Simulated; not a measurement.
# How long does PBE0 take for In9P9H26?

In9P9H26 has 44 atoms, and is taken here as neutral and with spin multiplicity 3, which need not be its ground state. A run at the PBE0-D4/def2-SVP level (526 basis functions) needed 29 s, on one NVIDIA H100 GPU and 2 threads of an AMD EPYC 7R13 (Zen 3). Every run below took under a minute.

Neighbour distances: In–P 2.53 to 2.69 Å, In–H 1.73 to 1.75 Å, P–H 1.43 to 1.44 Å. Single points, computed with an electronic-structure code. Settings: def2-SVP (526 functions); unrestricted; no search from other starts; density fitting; core potential. Each one ran with one NVIDIA H100 GPU and 2 threads of an AMD EPYC 7R13 (Zen 3).

| Method | Energy (hartree) | Wall time | Notes |
| --- | --- | --- | --- |
| PBE-D4 | −4796.77965 | 13 s | started from an earlier run |
| PBE0-D4 | −4797.07172 | 29 s |  |

No cost ratio is given, since the runs differ in settings.

The PBE0-D4 run was launched with `dft run in.yaml --threads 2 --pin off --events-out ev --progress --plain --max-ram 32768MiB --backend cuda --devices 0, --max-vram 18GiB`.

Times are wall-clock times, each measured once on a shared host, where other jobs can slow it. Other jobs may have used the GPU too. The times of the program are those of a development build of December 2026. Results belong to these settings; their convergence is not shown here.
